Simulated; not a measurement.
# Timings for LaNH4S2O8: PBE and r²SCAN

The system is a periodic cell of composition LaNH4S2O8. A run at the r²SCAN level (32 atoms, 3×4×3 k mesh) needed 2.8 min, on 1 thread of an Arm Neoverse V1.

Cell: 32 atoms, space group P2_1/m, edges of 7.170, 5.550 and 9.355 Å, angles of 90°, 98.5° and 90°, 11.50 Å³ per atom. Single points with forces, stress, populations and field gradients, run with an electronic-structure code. Settings: a 3×4×3 k mesh; no spin polarisation. Each run used 1 thread of an Arm Neoverse V1.

| Method | Basis | Gap (eV) | Pressure (GPa) | Largest force (eV/Å) | Wall time | Notes |
| --- | --- | --- | --- | --- | --- | --- |
| PBE | PAW, 420 eV | 4.52 | 1.1 | 0.257 | 92 s | also fields on a grid |
| r²SCAN | PAW, 500 eV | 5.25 | −3.2 | 0.531 | 2.8 min |  |

No ratio is drawn from the two times, since the runs differ in settings.

The r²SCAN run was launched with `dft run input.yaml --threads 1 --pin off --max-ram 2560MiB --backend cpu --events-out ev --progress --plain --runs-dir out`.

Times are wall-clock times, each measured once on a host shared with other jobs, which makes it rough. The times of the program are those of a development build of December 2026. Gaps are read on the k mesh, which can miss the band edges. The results hold for the settings shown, and need not be converged.
